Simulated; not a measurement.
C2H3AlP: results and run times by method

C2H3AlP (SMILES [PH-][Al]1[CH]=[CH]1) has 7 atoms, and is taken here with a charge of −1 and with spin multiplicity 1. A run at the r²SCAN-D4/def2-SVPD level (112 basis functions) finished in 3.3 s, on 2 threads of an Intel Xeon at 2.5 GHz (Skylake/Cascade Lake). Every run below took under ten seconds.

Neighbour distances include: Al–P 2.23 Å, Al–C 1.96 to 1.97 Å, C–C 1.38 Å, P–H 1.39 Å. Single points, computed with an electronic-structure code. Each run used 2 threads of an Intel Xeon at 2.5 GHz (Skylake/Cascade Lake).

Method     Basis                      Energy (hartree)  HOMO–LUMO gap (eV)  Wall time  Notes
r²SCAN-D4  def2-SVPD (112 functions)  −661.44446        3.25                3.3 s      no search from other starts
HF         STO-3G (31 functions)      −652.16416        –                   0.33 s

No cost ratio is given, since the runs differ in settings. The highest filled level lies above zero in at least one run, where the extra charge is then held only by the finite basis.

The r²SCAN-D4/def2-SVPD run was launched with:
    dft run input.yaml --threads 2 --pin off --max-ram 4350MiB --events-out events.jsonl --progress --plain --runs-dir runs

Each time is the wall time of a single run on a shared host, where other jobs can slow it. The program was a development build of December 2026, and later builds may differ in speed. Unless noted, its times include a search for a lower state from other starts. The results hold for the settings shown, and need not be converged.
